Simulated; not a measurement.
# How long does CCSD(T) take for C3H7OSb?

C3H7OSb (SMILES CC1O[CH]1[SbH2]) has 12 atoms, and is taken here as neutral and with spin multiplicity 1. A run at the CCSD(T)/def2-TZVPP level (272 basis functions) finished in 6.9 min, on 4 threads of an Arm Neoverse V2.

Neighbour distances include: C–Sb 2.16 Å, C–O 1.42 Å, C–C 1.46 to 1.49 Å, Sb–H 1.71 Å. Single points, run with an electronic-structure code. Settings: core potential. Hardware for each run: 4 threads of an Arm Neoverse V2.

| Method | Basis | Energy (hartree) | Correlation energy (hartree) | HOMO–LUMO gap (eV) | Dipole (D) | Wall time | Notes |
| --- | --- | --- | --- | --- | --- | --- | --- |
| PBE-D4 | def2-TZVPP (272 functions) | −433.78532 | – | 4.74 | 1.52 | 3.1 s | also forces |
| r²SCAN-D4 | def2-TZVPP (272 functions) | −434.00679 | – | 5.24 | 1.62 | 6.5 s | also forces |
| B3LYP-D4 | def2-TZVPP (272 functions) | −434.12226 | – | 6.24 | 1.57 | 6.5 s | also forces |
| PBE0-D4 | def2-TZVPP (272 functions) | −433.80958 | – | 6.66 | – | 3.8 s |  |
| ωB97X-V | def2-TZVPP (272 functions) | −433.94405 | – | 10.74 | – | 9.5 s |  |
| B2PLYP | def2-TZVPP (272 functions) | −433.64735 | – | – | – | 8.0 s | 8 frozen orbitals |
| MP2 | def2-QZVPP (520 functions) | −433.20461 | −1.38973 | – | – | 29 s | 8 frozen orbitals |
| CCSD(T) | def2-TZVPP (272 functions) | −432.97343 | −1.16934 | – | – | 6.9 min | 8 frozen orbitals |

At the same numerical settings on the same kind of machine, r²SCAN-D4/def2-TZVPP took about 2.1 times as long as PBE-D4/def2-TZVPP, and B3LYP-D4/def2-TZVPP about 2.1 times. No ratio to PBE-D4/def2-TZVPP is drawn for the other higher levels, since the runs differ in settings.

The CCSD(T)/def2-TZVPP run was launched with `dft run in.yaml --threads 4 --pin off --events-out ev --progress --plain --max-ram 10444MiB`.

Each time is the wall time of a single run on a shared host, where other jobs can slow it. The times of the program are those of a development build of December 2026. Unless noted, its times include a search for a lower state from other starts. The results hold for the settings shown, and need not be converged.
